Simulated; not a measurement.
# Al5As at 2 levels of theory: results, times and hardware

The system is a crystal of composition Al5As. A run at the r²SCAN level (12 atoms, 6×6×4 k mesh) took 53 s, on 1 thread of an Intel Xeon at 2.5 GHz (Skylake/Cascade Lake).

Cell: 12 atoms, space group P6_322, edges of 5.026, 5.026 and 9.332 Å, angles of 90°, 90° and 120°, 17.01 Å³ per atom. Single points with forces and stress, computed with an electronic-structure code. Settings: a 6×6×4 k mesh; no spin polarisation. Hardware for each run: 1 thread of an Intel Xeon at 2.5 GHz (Skylake/Cascade Lake).

| Method | Basis | Gap (eV) | Pressure (GPa) | Largest force (eV/Å) | Wall time |
| --- | --- | --- | --- | --- | --- |
| PBE | PAW, 420 eV | none | 0.0 | 0.000 | 22 s |
| r²SCAN | PAW, 500 eV | none | −3.0 | 0.018 | 53 s |

No cost ratio is given, since the runs differ in settings.

The r²SCAN run was launched with `dft run input.yaml --threads 1 --pin off --max-ram 2560MiB --backend cpu --events-out ev --progress --plain --runs-dir out`.

Times are wall-clock times, each measured once on a host shared with other jobs, which makes it rough. The times of the program are those of a development build of December 2026. Results belong to these settings; their convergence is not shown here.
